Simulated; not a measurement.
# Timings for C3H6SSi: r²SCAN, CCSD(T) and more

C3H6SSi (SMILES [SiH3]CC#CS) has 11 atoms, and is taken here as neutral and with spin multiplicity 1. A run at the CCSD(T)/def2-SVP level (108 basis functions) needed 6.9 s, on 2 threads of an Intel Xeon 6975P-C (Granite Rapids). Every run below took under ten seconds.

Neighbour distances include: C–S 1.69 Å, Si–C 1.90 Å, C–C 1.22 to 1.45 Å, S–H 1.35 Å. Single points, run with an electronic-structure code. Hardware for each run: 2 threads of an Intel Xeon 6975P-C (Granite Rapids).
- MP2 (def2-TZVPP, 261 functions; 13 frozen orbitals): 6.6 s; energy −804.33466 hartree, correlation energy −0.77554 hartree
- CCSD(T) (def2-SVP, 108 functions; 13 frozen orbitals): 6.9 s; energy −803.89267 hartree, correlation energy −0.70503 hartree

No cost ratio is given, since the runs differ in settings.

Another geometry was used too. Neighbour distances include: C–S 1.70 Å, Si–C 1.91 Å, C–C 1.20 to 1.44 Å, S–H 1.34 Å. Single point, computed with an electronic-structure code. Settings: def2-SVP (108 functions); no search from other starts. r²SCAN-D4 took 1.4 s on 2 threads of an Intel Xeon 6975P-C (Granite Rapids). Result: energy −805.10597 hartree, HOMO–LUMO gap 5.14 eV.

The CCSD(T)/def2-SVP run was launched with `dft run input.yaml --threads 2 --pin off --max-ram 5220MiB --events-out events.jsonl --progress --plain --runs-dir runs`.

Times are wall-clock times, each measured once on a shared host, where other jobs can slow it. The times of the program are those of a development build of December 2026. Unless noted, its times include a search for a lower state from other starts. Results belong to these settings; their convergence is not shown here.
